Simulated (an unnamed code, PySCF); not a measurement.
# How long does CCSD(T) take for C2H10B2?

C2H10B2 has 14 atoms, and is taken here as neutral and with spin multiplicity 1. A run at the CCSD(T)/def2-TZVPP level (264 basis functions) needed 6.6 min in the unnamed code, on 4 threads of an AMD EPYC 7R43 (Zen 3), building on an earlier run.

Neighbour distances: B–C 1.58 Å, B–B 1.79 Å, C–H 1.10 Å, B–H 1.21 to 1.37 Å. Single points, run with the unnamed code. Settings: no search from other starts; started from an earlier run.

| Method | Basis | Energy (hartree) | Correlation energy (hartree) | HOMO–LUMO gap (eV) | Wall time | Hardware | Notes |
| --- | --- | --- | --- | --- | --- | --- | --- |
| PBE-D4 | def2-TZVP (184 functions) | −131.76569 | – | 6.14 | 2.1 s | 4 threads, AMD EPYC 7R43 (Zen 3) |  |
| revPBE-D4 | def2-TZVP (184 functions) | −131.96023 | – | 6.20 | 2.3 s | 4 threads, AMD EPYC 7R43 (Zen 3) |  |
| r²SCAN-D4 | def2-TZVP (184 functions) | −131.88607 | – | 6.80 | 3.1 s | 4 threads, AMD EPYC 7R43 (Zen 3) |  |
| HF | def2-TZVP (184 functions) | −130.95592 | – | 15.08 | 1.5 s | 4 threads, AMD EPYC 7R43 (Zen 3) |  |
| BHLYP-D4 | def2-TZVP (184 functions) | −131.89870 | – | 10.99 | 2.7 s | 4 threads, AMD EPYC 7R43 (Zen 3) |  |
| CAM-B3LYP-D4 | def2-TZVP (184 functions) | −131.89087 | – | 11.12 | 2.4 s | 4 threads, AMD EPYC 7R43 (Zen 3) |  |
| LC-ωPBE | def2-TZVP (184 functions) | −131.89333 | – | 13.61 | 2.8 s | 4 threads, AMD EPYC 7R43 (Zen 3) |  |
| PBE-QIDH | def2-TZVP (184 functions) | −131.77001 | – | – | 4.5 s | 4 threads, AMD EPYC 7R43 (Zen 3) | 4 frozen orbitals |
| MP2 | def2-TZVP (184 functions) | −131.54325 | −0.58732 | – | 1.8 s | 4 threads, AMD EPYC 7R43 (Zen 3) | 4 frozen orbitals |
| RPA@PBE | def2-TZVP (184 functions) | −131.96741 | −1.04845 | – | 3.5 s | 4 threads, AMD EPYC 7R43 (Zen 3) | 4 frozen orbitals |
| CCSD(T) | def2-TZVP (184 functions) | −131.62784 | −0.67191 | – | 52 s | 2 threads, Arm Neoverse V1 | 4 frozen orbitals |
| CCSD(T) | def2-TZVPP (264 functions) | −131.65301 | −0.69441 | – | 6.6 min | 4 threads, AMD EPYC 7R43 (Zen 3) | 4 frozen orbitals |

No ratio to PBE-D4/def2-TZVP is drawn for the higher levels, because of different hardware or settings or a start from an earlier run. MP2/def2-TZVP gives 87 % of the correlation energy of CCSD(T)/def2-TZVP.

Neighbour distances: B–C 1.58 Å, B–B 1.79 Å, C–H 1.10 Å, B–H 1.21 to 1.37 Å. NMR calculations, run with PySCF 2.14.0 (with in-house routines). Settings: pcSseg-1 (118 functions); density fitting. Hardware for each run: 1 thread of an Intel Xeon at 2.7 GHz.

| Method | Mean C shielding (ppm) | Mean H shielding (ppm) | HOMO–LUMO gap (eV) | Notes |
| --- | --- | --- | --- | --- |
| KT2 | 175.4 | 29.98 | 6.27 |  |
| PBE0 | 176.9 | 30.12 | 8.56 | also field gradients and fields on a grid |

The CCSD(T)/def2-TZVPP run was launched with `dft run in.yaml --threads 4 --pin off --events-out ev --progress --plain --max-ram 3916MiB`.

Each time is the wall time of a single run on a shared host, where other jobs can slow it. The times of the unnamed code are those of a development build of December 2026. Results belong to these settings; their convergence is not shown here.
